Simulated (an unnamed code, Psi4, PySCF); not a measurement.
# BH4O: results and run times by method

BH4O (SMILES [BH3-]O) has 6 atoms, and is taken here with a charge of −1 and with spin multiplicity 1. A run at the CCSD(T)/def2-SVPD level (75 basis functions) finished in Psi4, on 1 thread of an Intel Xeon 6975P-C (Granite Rapids).

Neighbour distances: B–O 1.51 Å, O–H 0.96 Å, B–H 1.22 to 1.25 Å. Single points, run with the unnamed code. Settings: STO-3G (14 functions). Each run used 1 thread of an Arm Neoverse V2.

| Method | Energy (hartree) | Correlation energy (hartree) | Wall time | Notes |
| --- | --- | --- | --- | --- |
| PBE | −100.86962 | – | 0.68 s |  |
| revPBE | −100.98071 | – | 0.68 s |  |
| r²SCAN | −100.96137 | – | 1.5 s |  |
| HF | −100.41422 | – | 0.06 s |  |
| HSE06 | −100.89359 | – | 0.86 s |  |
| PBE0 | −100.89943 | – | 0.68 s |  |
| ωB97M-V | −100.98681 | – | 11 s |  |
| B2PLYP | −100.83925 | – | 0.88 s | 2 frozen orbitals |
| MP2 | −100.48949 | −0.07527 | 0.08 s | 2 frozen orbitals |
| RPA@PBE | −100.57664 | −0.17067 | 1.0 s | 2 frozen orbitals |
| CCSD(T) | −100.51783 | −0.10360 | 0.10 s | 2 frozen orbitals |
| CCSDT | −100.51805 | −0.10383 | 0.14 s | 2 frozen orbitals |
| CCSDT(Q) | −100.51803 | −0.10381 | 0.18 s | 2 frozen orbitals |
| CCSDTQ | −100.51803 | −0.10380 | 2.4 s | 2 frozen orbitals |
| full CI | −100.51802 | – | 2.0 s | 2 frozen orbitals |

At the same numerical settings on the same kind of machine, ωB97M-V took about 7.1 times as long as r²SCAN, and RPA@PBE about 0.67 times. A ratio under one can come from fewer iterations or a quieter host. No ratio to r²SCAN is drawn for the other higher levels, because of different settings or a very short run. CCSDTQ lies 0.20 millihartree below CCSD(T).

The geometry is the same as above. Single points, run with PySCF 2.14.0. Settings: STO-6G (14 functions). Hardware for each run: 1 thread of an Arm Neoverse V2.

| Method | Energy (hartree) | Correlation energy (hartree) | HOMO–LUMO gap (eV) | Notes |
| --- | --- | --- | --- | --- |
| PBE | −101.85366 | – | 9.69 |  |
| r²SCAN | −101.94852 | – | 10.84 |  |
| B3LYP | −102.00416 | – | 12.84 |  |
| B2PLYP | −101.82220 | – | – | 2 frozen orbitals |
| MP2 | −101.46582 | −0.07575 | – | 2 frozen orbitals |
| CISD | −101.48951 | −0.09944 | – | 2 frozen orbitals |
| CCSD(T) | −101.49445 | −0.10438 | – | 2 frozen orbitals |
| CCSDTQ | −101.49465 | −0.10458 | – | 2 frozen orbitals |

The highest filled level lies above zero in at least one run, where the extra charge is then held only by the finite basis. CCSDTQ lies 0.20 millihartree below CCSD(T).

The geometry is the same as above. Single points, computed with Psi4 1.11. Each run used 1 thread of an Intel Xeon 6975P-C (Granite Rapids).

| Method | Basis | Energy (hartree) | Correlation energy (hartree) | HOMO–LUMO gap (eV) | Notes |
| --- | --- | --- | --- | --- | --- |
| TPSS | def2-TZVP (86 functions) | −102.57431 | – | 5.08 | also forces |
| PBE0 | 6-311G** (60 functions) | −102.40981 | – | 7.26 | also forces |
| MP2 | pcseg-2 (116 functions) | −102.31099 | −0.39289 | – | 2 frozen orbitals |
| MP3 | 3-21G (26 functions) | −101.49392 | −0.19749 | – | 2 frozen orbitals; fitted SCF |
| CCSD(T) | def2-SVPD (75 functions) | −102.17683 | −0.36886 | – | 2 frozen orbitals |

No ratio to TPSS/def2-TZVP is drawn for the higher levels, since the runs differ in settings. The highest filled level lies above zero in at least one run, where the extra charge is then held only by the finite basis.

The CCSD(T)/def2-SVPD run was launched with `python job.py`.

Each time is the wall time of a single run on a host shared with other jobs, which makes it rough. The times of the unnamed code are those of a development build of December 2026. Unless noted, its times include a search for a lower state from other starts. Results belong to these settings; their convergence is not shown here.
